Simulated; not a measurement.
# Al2Si4P2H16: results and run times by method

Al2Si4P2H16 has 24 atoms, and is taken here with a charge of +1 and with spin multiplicity 2. A run at the PBE0-D4/def2-TZVP level (392 basis functions) needed 11 s, on 4 threads of an AMD EPYC 9R45 (Zen 5), building on an earlier run.

Neighbour distances: Si–P 2.27 Å, Al–P 2.45 Å, Si–H 1.49 Å, Al–H 1.59 Å. Single points, run with an electronic-structure code. Settings: def2-TZVP (392 functions); unrestricted; no search from other starts; started from an earlier run. Each one ran with 4 threads of an AMD EPYC 9R45 (Zen 5).
- PBE-D4: 5.5 s; energy −2333.81921 hartree
- PBE0-D4: 11 s; energy −2334.04727 hartree

No ratio is drawn from the two times, because of a start from an earlier run.

The PBE0-D4 run was launched with `dft run in.yaml --threads 4 --pin off --events-out ev --progress --plain --max-ram 6963MiB`.

Each time is the wall time of a single run on a host shared with other jobs, which makes it rough. The program was a development build of December 2026, and later builds may differ in speed. Results belong to these settings; their convergence is not shown here.
